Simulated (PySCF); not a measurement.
# C3H3NdO2: results and run times by method

C3H3NdO2 has 9 atoms, and is taken here with a charge of +2 and with spin multiplicity 1. A run at the TPSSh level (118 basis functions) needed 12 s in PySCF, on 2 threads of an Intel Xeon Platinum 8488C (Sapphire Rapids), building on an earlier run.

Neighbour distances include: Nd–O 2.11 Å, Nd–C 3.19 Å, C–O 1.30 Å, C–C 1.39 Å. Single points with forces, computed with PySCF 2.14.0. Settings: Nd lcecp-1-SVP with ECP49, O def2-SVP, C def2-SVP, H def2-SVP (118 functions); density fitting; 3 f electrons in the core, outside the multiplicity; started from an earlier run. Each run used 2 threads of an Intel Xeon Platinum 8488C (Sapphire Rapids).
- r²SCAN: 13 s; energy −299.62119 hartree, HOMO–LUMO gap 3.02 eV
- TPSSh: 12 s; energy −299.76346 hartree, HOMO–LUMO gap 3.48 eV

No ratio is drawn from the two times, because of a start from an earlier run.

The TPSSh run was launched with `OMP_NUM_THREADS=2 python run.py`.

Each time is the wall time of a single run on a shared host, where other jobs can slow it. The results hold for the settings shown, and need not be converged.
